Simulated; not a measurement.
# CH2AlF2 at 4 levels of theory: results, times and hardware

CH2AlF2 has 6 atoms, and is taken here as neutral and with spin multiplicity 2. A run at the MP2/def2-TZVP level (142 basis functions) took 3.3 s, on 1 thread of an AMD EPYC 7R43 (Zen 3). Every run below took under ten seconds.

Neighbour distances: Al–F 1.66 Å, Al–C 1.90 Å, C–H 1.10 Å. Single points, computed with an electronic-structure code. Settings: def2-TZVP (142 functions); unrestricted. Hardware for each run: 1 thread of an AMD EPYC 7R43 (Zen 3).

| Method | Energy (hartree) | Correlation energy (hartree) | Wall time | Notes |
| --- | --- | --- | --- | --- |
| PBE | −481.25681 | – | 3.6 s |  |
| HF | −480.07016 | – | 2.5 s |  |
| B3LYP | −481.66934 | – | 4.8 s |  |
| MP2 | −480.77952 | −0.70936 | 3.3 s | 8 frozen orbitals |

No ratio to PBE is drawn for B3LYP or MP2, because of searches for a lower state.

The MP2 run was launched with `dft run input.yaml --threads 1 --pin off --max-ram 3480MiB --events-out events.jsonl --progress --plain --runs-dir runs`.

Times are wall-clock times, each measured once on a host shared with other jobs, which makes it rough. The times of the program are those of a development build of December 2026. Unless noted, its times include a search for a lower state from other starts. The results hold for the settings shown, and need not be converged.
